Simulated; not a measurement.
# Cu6O4: results and run times by method

Cu6O4 has 10 atoms, and is taken here with a charge of −1 and with spin multiplicity 2. A run at the B3LYP-D4/def2-SVP level (242 basis functions) needed 2.0 min, on 4 threads of an Arm Neoverse V1, building on an earlier run. Every run below took under ten minutes.

Neighbour distances: Cu–Cu 2.48 to 2.50 Å, Cu–O 1.92 to 1.93 Å. Single points, computed with an electronic-structure code. Settings: def2-SVP (242 functions); unrestricted; no search from other starts; started from an earlier run. Each one ran with 4 threads of an Arm Neoverse V1.

| Method | Energy (hartree) | Wall time | Notes |
| --- | --- | --- | --- |
| PBE-D4 | −10140.97062 | 1.7 min |  |
| revPBE-D4 | −10142.04215 | 69 s |  |
| r²SCAN-D4 | −10142.53952 | 7.6 min | also forces |
| B3LYP-D4 | −10142.96612 | 2.0 min |  |
| PBE0-D4 | −10140.89339 | 2.3 min |  |

No ratio to PBE-D4 is drawn for r²SCAN-D4, B3LYP-D4 or PBE0-D4, because of different settings or a start from an earlier run.

The B3LYP-D4 run was launched with `dft run in.yaml --threads 4 --pin off --events-out ev --progress --plain --max-ram 6963MiB`.

Each time is the wall time of a single run on a host shared with other jobs, which makes it rough. The times of the program are those of a development build of December 2026. The results hold for the settings shown, and need not be converged.
